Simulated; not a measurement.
Timings for Ga6As6H18: PBE and PBE0

Ga6As6H18 has 30 atoms, and is taken here as neutral and with spin multiplicity 3, which need not be its ground state. A run at the PBE0-D4/def2-TZVP level (684 basis functions) needed 64 s, on one NVIDIA H100 GPU and 2 threads of an AMD EPYC 7R13 (Zen 3). Every run below took under five minutes.

Neighbour distances: Ga–As 2.45 to 2.52 Å, As–H 1.52 to 1.53 Å, Ga–H 1.58 to 1.59 Å. Single points, computed with an electronic-structure code. Settings: def2-TZVP (684 functions); unrestricted; no search from other starts; density fitting. Hardware for each run: one NVIDIA H100 GPU and 2 threads of an AMD EPYC 7R13 (Zen 3).

Method   Energy (hartree)  Wall time  Notes
PBE-D4   −24971.57092      21 s       started from an earlier run
PBE0-D4  −24972.19994      64 s

No cost ratio is given, since the runs differ in settings.

The PBE0-D4 run was launched with:
    dft run in.yaml --threads 2 --pin off --events-out ev --progress --plain --max-ram 32768MiB --backend cuda --devices 0, --max-vram 18GiB

Times are wall-clock times, each measured once on a shared host, where other jobs can slow it. Other jobs may have used the GPU too. The times of the program are those of a development build of December 2026. Results belong to these settings; their convergence is not shown here.
